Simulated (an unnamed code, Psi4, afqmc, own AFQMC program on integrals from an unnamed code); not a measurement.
# CH2O at 20 levels of theory: results, times and hardware

CH2O has 4 atoms, and is taken here as neutral and with spin multiplicity 1. A run at the CCSDT(Q)/cc-pVQZ level (170 basis functions) needed 57 s in the unnamed code, on one NVIDIA H100 GPU and 2 threads of an AMD EPYC 7R13 (Zen 3).

Neighbour distances: C–O 1.22 Å, C–H 1.10 Å. Single points, run with the unnamed code.

| Method | Basis | Energy (hartree) | Correlation energy (hartree) | HOMO–LUMO gap (eV) | Wall time | Hardware | Notes |
| --- | --- | --- | --- | --- | --- | --- | --- |
| PBE | cc-pVQZ (170 functions) | −114.42437 | – | 3.52 | 7.0 s | 1 × NVIDIA H100 + 2 threads, AMD EPYC 7R13 (Zen 3) |  |
| r²SCAN | cc-pVQZ (170 functions) | −114.49009 | – | – | 5.5 s | 1 × NVIDIA H100 + 2 threads, AMD EPYC 7R13 (Zen 3) |  |
| HF | cc-pVQZ (170 functions) | −113.91877 | – | – | 3.1 s | 1 thread, AMD EPYC 7R13 (Zen 3) | unrestricted |
| B3LYP | cc-pVQZ (170 functions) | −114.55893 | – | – | 8.5 s | 1 × NVIDIA H100 + 2 threads, AMD EPYC 7R13 (Zen 3) |  |
| PBE0 | cc-pVQZ (170 functions) | −114.42251 | – | 6.43 | 7.5 s | 1 × NVIDIA H100 + 2 threads, AMD EPYC 7R13 (Zen 3) |  |
| ωB97M-V | cc-pVQZ (170 functions) | −114.51194 | – | 11.24 | 6.5 s | 1 × NVIDIA H100 + 2 threads, AMD EPYC 7R13 (Zen 3) |  |
| B2PLYP | cc-pVQZ (170 functions) | −114.48083 | – | – | 3.7 s | 1 × NVIDIA H100 + 2 threads, AMD EPYC 7R13 (Zen 3) | 2 frozen orbitals |
| RPA@PBE | cc-pVQZ (170 functions) | −114.57551 | −0.68008 | – | 6.5 s | 1 × NVIDIA H100 + 2 threads, AMD EPYC 7R13 (Zen 3) | 2 frozen orbitals |
| CCSD(T) | cc-pVQZ (170 functions) | −114.36870 | −0.44993 | – | 3.4 s | 1 × NVIDIA H100 + 2 threads, AMD EPYC 7R13 (Zen 3) | 2 frozen orbitals |
| BCCD(T) | cc-pVQZ (170 functions) | −114.36876 | −0.44999 | – | 5.0 s | 1 × NVIDIA H100 + 2 threads, AMD EPYC 7R13 (Zen 3) | 2 frozen orbitals |
| CCSDT(Q) | cc-pVQZ (170 functions) | −114.36989 | −0.45112 | – | 57 s | 1 × NVIDIA H100 + 2 threads, AMD EPYC 7R13 (Zen 3) | 2 frozen orbitals |
| CCSDTQ | cc-pVDZ (38 functions) | −114.22013 | −0.34551 | – | 21 s | 1 × NVIDIA H100 + 2 threads, AMD EPYC 7R13 (Zen 3) | 2 frozen orbitals |
| full CI | STO-3G (12 functions) | −112.50027 | – | – | 0.48 s | 1 thread, AMD EPYC 7R13 (Zen 3) | 2 frozen orbitals |

No ratio to PBE/cc-pVQZ is drawn for the higher levels, because of different hardware or settings or a GPU on a shared host. CCSDT(Q)/cc-pVQZ lies 1.19 millihartree below CCSD(T)/cc-pVQZ. A busy host probably lengthened several of these runs.

Neighbour distances at the start: C–O 1.20 Å, C–H 1.11 Å. Geometry optimisations, run with the unnamed code.

| Method | Basis | Energy (hartree) | Correlation energy (hartree) | Dipole (D) | Wall time | Hardware | Notes |
| --- | --- | --- | --- | --- | --- | --- | --- |
| PBE-D4 | def2-TZVPP (90 functions) | −114.42101 | – | 2.16 | 27 s | 2 threads, Intel Xeon at 2.5 GHz (Skylake/Cascade Lake) |  |
| r²SCAN-D4 | def2-TZVPP (90 functions) | −114.48653 | – | 2.25 | 50 s | 2 threads, Intel Xeon at 2.5 GHz (Skylake/Cascade Lake) |  |
| B3LYP-D4 | def2-TZVPP (90 functions) | −114.55647 | – | 2.33 | 33 s | 2 threads, Intel Xeon at 2.5 GHz (Skylake/Cascade Lake) |  |
| B2PLYP | def2-TZVPP (90 functions) | −114.46854 | – | – | 1.8 min | 2 threads, Intel Xeon at 2.5 GHz (Skylake/Cascade Lake) | 2 frozen orbitals |
| MP2 | def2-TZVPP (90 functions) | −114.31096 | −0.39436 | – | 8.6 s | 1 thread, Arm Neoverse V1 | 2 frozen orbitals |
| CCSD(T) | cc-pV(T+d)Z | −114.33387 | −0.42263 | – | 6.0 min | 2 threads, Intel Xeon at 2.5 GHz (Skylake/Cascade Lake) | 2 frozen orbitals |

No ratio to PBE-D4/def2-TZVPP is drawn for the higher levels, because of different hardware or settings or possibly different numbers of steps. A busy host probably lengthened several of these runs.

Neighbour distances: C–O 1.20 Å, C–H 1.11 Å. Single point, run with afqmc (an in-house AFQMC program). Settings: cc-pVDZ (38 functions); 12 correlated electrons; integrals made beforehand; AFQMC/HF (phaseless, with the HF trial state; statistical error 1.02 millihartree) on one NVIDIA H100 GPU and 2 threads of an AMD EPYC 7R13 (Zen 3). Result: energy −114.22177 hartree.

Neighbour distances: C–O 1.20 Å, C–H 1.11 Å. Single points, computed with Psi4 1.11. Settings: def2-TZVPP (90 functions).

| Method | Energy (hartree) | Correlation energy (hartree) | HOMO–LUMO gap (eV) | Dipole (D) | Hardware | Notes |
| --- | --- | --- | --- | --- | --- | --- |
| PBE | −114.41974 | – | 3.67 | 2.12 | 1 thread, AMD EPYC 9B14 (Zen 4) | also forces |
| r²SCAN | −114.48630 | – | 4.26 | 2.23 | 1 thread, AMD EPYC 9B14 (Zen 4) |  |
| HF | −113.91766 | – | 15.04 | 2.76 | 1 thread, Intel Xeon Platinum 8259CL (Cascade Lake) |  |
| HSE06 | −114.43008 | – | 5.76 | 2.31 | 1 thread, AMD EPYC 9B14 (Zen 4) |  |
| B2PLYP | −114.46840 | – | – | – | 1 thread, Intel Xeon Platinum 8375C (Ice Lake) | 2 frozen orbitals; density fitting for correlation |
| MP2 | −114.31056 | −0.39290 | – | – | 1 thread, Intel Xeon Platinum 8259CL (Cascade Lake) | 2 frozen orbitals |
| MP3 | −114.31594 | −0.39828 | – | – | 1 thread, AMD EPYC 9B14 (Zen 4) | 2 frozen orbitals |
| CCSD(T) | −114.33744 | −0.41978 | – | – | 1 thread, Intel Xeon Platinum 8259CL (Cascade Lake) | 2 frozen orbitals |

MP2 gives 94 % of the correlation energy of CCSD(T).

The CCSDT(Q)/cc-pVQZ run was launched with `dft run in.yaml --threads 2 --pin off --events-out ev --progress --plain --max-ram 49920MiB --backend cuda --devices 0, --max-vram 37GiB`.

Times are wall-clock times, each measured once on a host shared with other jobs, which makes it rough. Other jobs may have used the GPU too. The times of the unnamed code are those of a development build of December 2026. Unless noted, its times include a search for a lower state from other starts. Results belong to these settings; their convergence is not shown here.
